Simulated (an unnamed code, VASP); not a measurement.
# What PBEsol and HSE06 cost for Al7Si7C7N7

The system is an interface cell of composition Al7Si7C7N7. A run at the HSE06 level (28 atoms, 4×3×1 k mesh) finished in 16 min in VASP, on one NVIDIA H100 GPU and 4 MPI ranks on an AMD EPYC 7R13 (Zen 3).

Cell: 28 atoms, edges of 3.096, 4.378 and 21.591 Å, angles of 90°. Single points with forces and stress, computed with VASP 6.6.1. Settings: no spin polarisation.
- PBEsol (plane waves to 520 eV with PAW (Al, C, N, Si); 6×4×1 mesh): 4.9 min with 1 MPI rank on an AMD EPYC (Zen 5); gap 1.38 eV, largest force 0.014 eV/Å
- r²SCAN (plane waves to 580 eV with PAW (Al, C, N, Si); 4×3×1 mesh): 13 min with 1 MPI rank on an AMD EPYC (Zen 5); gap 1.90 eV, largest force 0.052 eV/Å
- HSE06 (plane waves to 520 eV with PAW (Al, C, N, Si); 4×3×1 mesh; PRECFOCK = Fast): 16 min on one NVIDIA H100 GPU and 4 MPI ranks on an AMD EPYC 7R13 (Zen 3); gap 2.43 eV, largest force 0.064 eV/Å

No ratio to PBEsol is drawn for r²SCAN or HSE06, since the runs differ in hardware or settings. The times of r²SCAN and HSE06 include a first step with PBE, which took 2.7 min and 40 s.

The cell is the same as above. Single points with forces, populations and analysis of states, run with the unnamed code. Settings: a 4×3×1 k mesh; no spin polarisation. Each one ran with one NVIDIA GB300 GPU and 8 threads of an Arm Neoverse V2.
- r²SCAN (plane waves to 500 eV with PAW): gap 1.90 eV, largest force 0.050 eV/Å
- HSE06 (plane waves to 420 eV with PAW): gap 2.41 eV, largest force 0.057 eV/Å

Each step of the HSE06 (VASP) run was launched with `mpirun -np 4 vasp_std > vasp.out`.

Each time is the wall time of a single run on a shared host, where other jobs can slow it. Other jobs may have used the GPU too. The unnamed code was a development build of December 2026. Gaps lie between the cell's highest filled and lowest empty level on the k mesh. The results hold for the settings shown, and need not be converged.
